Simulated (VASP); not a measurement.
# The cost of calculations on NpCl3

The system is a crystal of composition NpCl3. A run at the r²SCAN-D4+U level (8 atoms, 4×4×6 k mesh) took 17 min in VASP, with 4 MPI ranks on an Intel Xeon Platinum 8488C (Sapphire Rapids).

Cell: 8 atoms, space group P6_3/m, edges of 7.390, 7.390 and 4.290 Å, angles of 90°, 90° and 120°, 25.36 Å³ per atom. Single point with forces, stress and populations, computed with VASP 6.6.1. Settings: plane waves to 500 eV with PAW (Cl, Np); a 4×4×6 k mesh; spin-polarised. PBE took 4.7 min with 1 MPI rank on an AMD EPYC 9R14 (Zen 4). Result: gap 0.30 eV, pressure 0.2 GPa, largest force 0.107 eV/Å, net moment 8.00 μB.

Another cell: 8 atoms, edges of 7.555, 7.555 and 4.323 Å, angles of 90°, 90° and 120°, 26.71 Å³ per atom. Single point with forces, stress and populations, computed with VASP 6.6.1. Settings: plane waves to 800 eV with PAW (Cl, Np); a 4×4×6 k mesh; spin-polarised. r²SCAN-D4+U (U = 2 eV on Np) took 17 min with 4 MPI ranks on an Intel Xeon Platinum 8488C (Sapphire Rapids). Result: gap 3.06 eV, pressure −1.7 GPa, largest force 0.088 eV/Å, net moment 8.00 μB.

The time of r²SCAN-D4+U includes a first step with PBE, which took 4.8 min.

Each step of the r²SCAN-D4+U run was launched with `mpirun -np 4 vasp_std > vasp.out`.

Times are wall-clock times, each measured once on a host shared with other jobs, which makes it rough. Gaps are read on the k mesh, which can miss the band edges. Some runs may not have reached the lowest state. The results hold for the settings shown, and need not be converged.
